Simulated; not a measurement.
# The cost of calculations on Mg5Se

The system is a crystal of composition Mg5Se. A run at the r²SCAN level (6 atoms, 10×10×4 k mesh) needed 48 s, on 1 thread of an Arm Neoverse V1.

Starting cell: 6 atoms, space group P4/mmm, edges of 5.611, 5.611 and 3.964 Å, angles of 90°, 20.80 Å³ per atom. Relaxation of cell and atoms, run with an electronic-structure code. Settings: plane waves to 420 eV with PAW; a 3×3×4 k mesh; no spin polarisation. PBE took 33 s on 1 thread of an Arm Neoverse V1. Result: relaxed volume 34.10 Å³/atom, no gap.

Another cell: 6 atoms, space group P4/mmm, edges of 3.555, 3.555 and 10.486 Å, angles of 90°, 22.09 Å³ per atom. Single point with forces and stress, computed with an electronic-structure code. Settings: plane waves to 500 eV with PAW; a 10×10×4 k mesh; no spin polarisation. r²SCAN took 48 s on 1 thread of an Arm Neoverse V1. Result: no gap, pressure −0.9 GPa, largest force 0.027 eV/Å.

The r²SCAN run was launched with `dft run input.yaml --threads 1 --pin off --max-ram 2560MiB --backend cpu --events-out ev --progress --plain --runs-dir out`.

Times are wall-clock times, each measured once on a host shared with other jobs, which makes it rough. The program was a development build of December 2026, and later builds may differ in speed. The results hold for the settings shown, and need not be converged.
